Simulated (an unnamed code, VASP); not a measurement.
FeAg2O2: results and run times by method

The system is a slab of composition FeAg2O2.

Cell: 5 atoms, edges of 3.039, 3.039 and 21.197 Å, angles of 90°, 90° and 120°. Single points with forces, run with the unnamed code. Settings: a 7×7×1 k mesh; spin-polarised. Hardware for each run: 8 threads of an Arm Neoverse N1.

Method  Basis                                Gap (eV)  Largest force (eV/Å)  Net moment (μB)  Wall time
PBE     norm-conserving potentials, 1034 eV  none      1.246                 4.44             48 s
PBEsol  PAW (JTH), 1380 eV                   none      1.386                 3.85             86 s

No cost ratio is given, since the runs differ in settings. The forces show that the atoms are well away from equilibrium.

Another structure of this composition: 5 atoms, edges of 3.061, 3.061 and 21.283 Å, angles of 90°, 90° and 120°. Single point with forces, stress, populations and fields on a grid, computed with VASP 6.6.1. Settings: plane waves to 580 eV with PAW (Ag, Fe, O); a 12×12×1 k mesh; spin-polarised; r²SCAN. Result: no gap, largest force 0.914 eV/Å, net moment 4.72 μB.

The forces show that the atoms are well away from equilibrium.

Each step of the r²SCAN run was launched with:
    mpirun -np 1 vasp_std > vasp.out

Times are wall-clock times, each measured once, in some cases on a host shared with other jobs. The unnamed code was a development build of December 2026, and later builds may differ in speed. With spin, its times can include a search for a lower state. The results hold for the settings shown, and need not be converged.
